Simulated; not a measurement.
# The cost of calculations on LuCoC2

The system is a crystal of composition LuCoC2. A relaxation of cell and atoms at the r²SCAN level (4 atoms, 14×14×14 k mesh) needed 19 min, on 1 thread of an Arm Neoverse V2.

Starting cell: 4 atoms, space group Amm2, edges of 3.462, 3.714 and 3.714 Å, angles of 74.1°, 90° and 90°, 11.48 Å³ per atom. Relaxations of cell and atoms, run with an electronic-structure code. Settings: a 14×14×14 k mesh; no spin polarisation. Each run used 1 thread of an Arm Neoverse V2.
- PBE (plane waves to 420 eV with PAW): 5.7 min; relaxed volume 11.47 Å³/atom, no gap
- r²SCAN (plane waves to 500 eV with PAW): 19 min; relaxed volume 11.27 Å³/atom, no gap

No cost ratio is given, since the runs differ in settings.

The r²SCAN run was launched with `dft run input.yaml --threads 1 --pin off --max-ram 2560MiB --backend cpu --events-out ev --progress --plain --runs-dir out`.

Times are wall-clock times, each measured once on a shared host, where other jobs can slow it. The times of the program are those of a development build of December 2026. The results hold for the settings shown, and need not be converged.
